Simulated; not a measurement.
# The cost of calculations on Al2BH5O

Al2BH5O has 9 atoms, and is taken here as neutral and with spin multiplicity 1. A run at the CCSD(T)/def2-TZVPP level (216 basis functions) needed 62 s, on 2 threads of an Arm Neoverse V2. Every run below took under five minutes.

Neighbour distances include: Al–Al 2.45 Å, Al–B 2.15 Å, B–O 1.35 Å, Al–H 1.59 to 1.84 Å. Single points, computed with an electronic-structure code. Settings: def2-TZVPP (216 functions). Each one ran with 2 threads of an Arm Neoverse V2.
- PBE-D4: 2.4 s; energy −587.57555 hartree
- r²SCAN-D4: 5.0 s; energy −587.86004 hartree
- B3LYP-D4: 2.9 s; energy −588.03865 hartree
- PBE0-D4: 3.3 s; energy −587.62734 hartree, HOMO–LUMO gap 3.87 eV
- ωB97M-V: 11 s; energy −587.88823 hartree
- CCSD(T) (12 frozen orbitals): 62 s; energy −586.89540 hartree, correlation energy −0.56792 hartree

With matching settings and hardware, r²SCAN-D4 took about 2.1 times as long as PBE-D4, ωB97M-V about 4.4 times and CCSD(T) about 26 times.

The CCSD(T) run was launched with `dft run in.yaml --threads 2 --pin off --events-out ev --progress --plain --max-ram 4352MiB`.

Times are wall-clock times, each measured once on a host shared with other jobs, which makes it rough. The times of the program are those of a development build of December 2026. Unless noted, its times include a search for a lower state from other starts. The results hold for the settings shown, and need not be converged.
